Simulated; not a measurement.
# The cost of calculations on C2H3AlO

C2H3AlO has 7 atoms, and is taken here as neutral and with spin multiplicity 1. A run at the CCSD(T)/def2-TZVPP level (177 basis functions) took 37 s, on 2 threads of an Arm Neoverse V1. Every run below took under a minute.

Neighbour distances include: Al–O 1.72 Å, C–O 1.27 Å, C–C 1.20 Å, C–H 1.06 Å. No bond of normal length joins C2HAlO and H2, which come within 2.80 Å. Single points, computed with an electronic-structure code. Settings: def2-TZVPP (177 functions). Each one ran with 2 threads of an Arm Neoverse V1.

| Method | Energy (hartree) | Correlation energy (hartree) | HOMO–LUMO gap (eV) | Wall time | Notes |
| --- | --- | --- | --- | --- | --- |
| PBE-D4 | −395.35009 | – | – | 1.8 s |  |
| r²SCAN-D4 | −395.54550 | – | – | 3.3 s |  |
| B3LYP-D4 | −395.70338 | – | – | 6.0 s |  |
| PBE0-D4 | −395.36989 | – | 5.54 | 6.0 s |  |
| ωB97M-V | −395.59575 | – | – | 13 s |  |
| CCSD(T) | −394.92533 | −0.66332 | – | 37 s | 8 frozen orbitals |

On like hardware and at like settings, r²SCAN-D4 took about 1.8 times as long as PBE-D4, ωB97M-V about 6.9 times and CCSD(T) about 20 times. No ratio to PBE-D4 is drawn for B3LYP-D4 or PBE0-D4, because of possibly different loads on the hosts.

The CCSD(T) run was launched with `dft run in.yaml --threads 2 --pin off --events-out ev --progress --plain --max-ram 4352MiB`.

Each time is the wall time of a single run on a shared host, where other jobs can slow it. The program was a development build of December 2026, and later builds may differ in speed. Unless noted, its times include a search for a lower state from other starts. Results belong to these settings; their convergence is not shown here.
